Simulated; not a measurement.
How long does CAM-B3LYP take for CH4BrFSi?

CH4BrFSi has 8 atoms, and is taken here with a charge of +1 and with spin multiplicity 2. A run at the CAM-B3LYP-D3(BJ)-ATM/aug-cc-pVTZ level (293 basis functions) took 32 s, on 4 threads of an Arm Neoverse V2.

Neighbour distances include: C–Br 1.89 Å, Si–F 1.63 Å, Si–C 1.88 Å, Si–H 1.46 to 1.48 Å. The geometry need not be a minimum. Single point with forces, computed with an electronic-structure code. Settings: aug-cc-pVTZ (293 functions); unrestricted. CAM-B3LYP-D3(BJ)-ATM took 32 s on 4 threads of an Arm Neoverse V2. Result: energy −3003.88714 hartree.

Another geometry was used too. Neighbour distances include: C–Br 1.90 Å, Si–F 1.35 Å, Si–C 1.96 Å, Si–H 1.46 to 1.62 Å. The geometry need not be a minimum. Single point, run with an electronic-structure code. Settings: def2-SVPD (140 functions); unrestricted. SVWN5 took 1.7 s on 4 threads of an Arm Neoverse V2. Result: energy −2997.38467 hartree.

The CAM-B3LYP-D3(BJ)-ATM/aug-cc-pVTZ run was launched with:
    dft run in.yaml --threads 4 --pin off --events-out ev --progress --plain --max-ram 10444MiB

Each time is the wall time of a single run on a host shared with other jobs, which makes it rough. The program was a development build of December 2026, and later builds may differ in speed. Unless noted, its times include a search for a lower state from other starts. Results belong to these settings; their convergence is not shown here.
